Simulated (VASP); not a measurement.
# Au3Pb: results and run times by method

The system is a periodic cell of composition Au3Pb. A run at the r²SCAN level (4 atoms, 2×2×2 shifted k mesh) needed 38 s in VASP, with 1 MPI rank on an AMD EPYC (Zen 5). Every run below took under a minute.

Cell: 4 atoms, space group P1, edges of 4.398, 4.185 and 4.329 Å, angles of 92°, 88.1° and 92.6°, 19.87 Å³ per atom. Single points with forces and stress, computed with VASP 6.6.1. Settings: a 2×2×2 shifted k mesh; no spin polarisation.

| Method | Basis | Gap (eV) | Pressure (GPa) | Largest force (eV/Å) | Wall time | Hardware |
| --- | --- | --- | --- | --- | --- | --- |
| PBE | PAW (Au, Pb_d), 500 eV | none | 10.0 | 1.457 | 19 s | 1 MPI rank, Intel Xeon Platinum 8259CL (Cascade Lake) |
| r²SCAN | PAW (Au, Pb_d), 550 eV | none | 7.5 | 1.346 | 38 s | 1 MPI rank, AMD EPYC (Zen 5) |

No ratio is drawn from the two times, since the runs differ in hardware and settings. The forces show that the atoms are well away from equilibrium. The time of r²SCAN includes a first step with PBE, which took 9.8 s.

Each step of the r²SCAN run was launched with `mpirun -np 1 vasp_std > vasp.out`.

Times are wall-clock times, each measured once on a shared host, where other jobs can slow it. The 2×2×2 mesh is coarse, and a denser one would cost more. Results belong to these settings; their convergence is not shown here.
